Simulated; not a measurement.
# Ga16AlN14: results and run times by method

The system is a supercell of composition Ga16AlN14 with a charge of +1 per cell. A run at the HSE06 level (31 atoms, 1×1×1 shifted k mesh) finished in 44 s, on 8 threads of an Arm Neoverse V2, building on an earlier run.

Cell: 31 atoms, edges of 6.437, 6.437 and 10.487 Å, angles of 90°, 90° and 120°, 12.14 Å³ per atom. Single points with forces, run with an electronic-structure code. Settings: a 1×1×1 shifted k mesh; no spin polarisation. Hardware for each run: 8 threads of an Arm Neoverse V2.

| Method | Basis | Gap (eV) | Largest force (eV/Å) | Wall time | Notes |
| --- | --- | --- | --- | --- | --- |
| PBE | PAW (an earlier set), 550 eV | 0.60 | 0.015 | 4.9 s |  |
| r²SCAN | PAW (an earlier set), 500 eV | 0.69 | 0.347 | 5.5 s |  |
| HSE06 | PAW (an earlier set), 420 eV | 1.34 | 0.425 | 44 s | started from an earlier run; also populations and analysis of states |

No ratio to PBE is drawn for r²SCAN or HSE06, since the runs differ in settings. At one k point in this cell, the results of HSE06 may be off.

The HSE06 run was launched with `dft run input.yaml --threads 8 --pin off --max-ram 18841MiB --backend cpu --events-out ev --progress --plain --runs-dir out`.

Times are wall-clock times, each measured once on a host shared with other jobs, which makes it rough. The program was a development build of December 2026, and later builds may differ in speed. Gaps lie between the cell's highest filled and lowest empty level on the k mesh. The 1×1×1 mesh is coarse, and a denser one would cost more. Results belong to these settings; their convergence is not shown here.
